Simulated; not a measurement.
# Timings for Ni2H3: PBE, PBE0 and more

Ni2H3 has 5 atoms, and is taken here as neutral and with spin multiplicity 2. A run at the PBE0-D4/def2-TZVP level (108 basis functions) needed 34 s, on 4 threads of an Arm Neoverse V2. Every run below took under a minute.

Neighbour distances: Ni–Ni 2.30 Å, Ni–H 1.55 Å. Single points, run with an electronic-structure code. Settings: def2-TZVP (108 functions); unrestricted. Each run used 4 threads of an Arm Neoverse V2.

| Method | Energy (hartree) | Wall time | Notes |
| --- | --- | --- | --- |
| PBE-D4 | −3017.93964 | 2.9 s | no search from other starts; started from an earlier run |
| r²SCAN-D4 | −3018.36080 | 4.8 s | no search from other starts; started from an earlier run |
| PBE0-D4 | −3017.87124 | 34 s |  |

No ratio to PBE-D4 is drawn for r²SCAN-D4 or PBE0-D4, because of different settings or a start from an earlier run. ⟨S²⟩ of the unrestricted determinant reaches 2.04, against 0.75 for a pure spin state.

The PBE0-D4 run was launched with `dft run in.yaml --threads 4 --pin off --events-out ev --progress --plain --max-ram 3916MiB`.

Each time is the wall time of a single run on a host shared with other jobs, which makes it rough. The times of the program are those of a development build of December 2026. Unless noted, its times include a search for a lower state from other starts. The results hold for the settings shown, and need not be converged.
